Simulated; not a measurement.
How long does CCSD(T) take for C4H3F7?

C4H3F7 has 14 atoms, and is taken here with a charge of +1 and with spin multiplicity 2. A run at the CCSD(T)/def2-TZVPP level (383 basis functions) took 8.5 min, on one NVIDIA H100 GPU and 4 threads of an AMD EPYC 7R13 (Zen 3). Every run below took under ten minutes.

Neighbour distances: C–F 1.34 to 1.36 Å, C–C 1.53 to 1.54 Å, C–H 1.09 to 1.10 Å. Single points, run with an electronic-structure code. Settings: unrestricted. Hardware for each run: one NVIDIA H100 GPU and 4 threads of an AMD EPYC 7R13 (Zen 3).

Method     Basis                       Energy (hartree)  Correlation energy (hartree)  Wall time  Notes
PBE-D4     def2-TZVPP (383 functions)  −852.24115        –                             24 s
r²SCAN-D4  def2-TZVPP (383 functions)  −852.70118        –                             22 s
B3LYP-D4   def2-TZVPP (383 functions)  −853.05530        –                             12 s
PBE0-D4    def2-TZVPP (383 functions)  −852.21215        –                             13 s
ωB97M-V    def2-TZVPP (383 functions)  −852.82104        –                             16 s
B2PLYP     def2-TZVPP (383 functions)  −852.53391        –                             11 s       11 frozen orbitals
MP2        def2-QZVPP (717 functions)  −851.79040        −2.59603                      37 s       11 frozen orbitals
CCSD(T)    def2-TZVPP (383 functions)  −851.64981        −2.49174                      8.5 min    11 frozen orbitals

No ratio to PBE-D4/def2-TZVPP is drawn for the higher levels, because of different settings or searches for a lower state.

The CCSD(T)/def2-TZVPP run was launched with:
    dft run in.yaml --threads 4 --pin off --events-out ev --progress --plain --max-ram 66560MiB --backend cuda --devices 0, --max-vram 37GiB

Each time is the wall time of a single run on a host shared with other jobs, which makes it rough. Other jobs may have used the GPU too. The times of the program are those of a development build of December 2026. Unless noted, its times include a search for a lower state from other starts. Results belong to these settings; their convergence is not shown here.
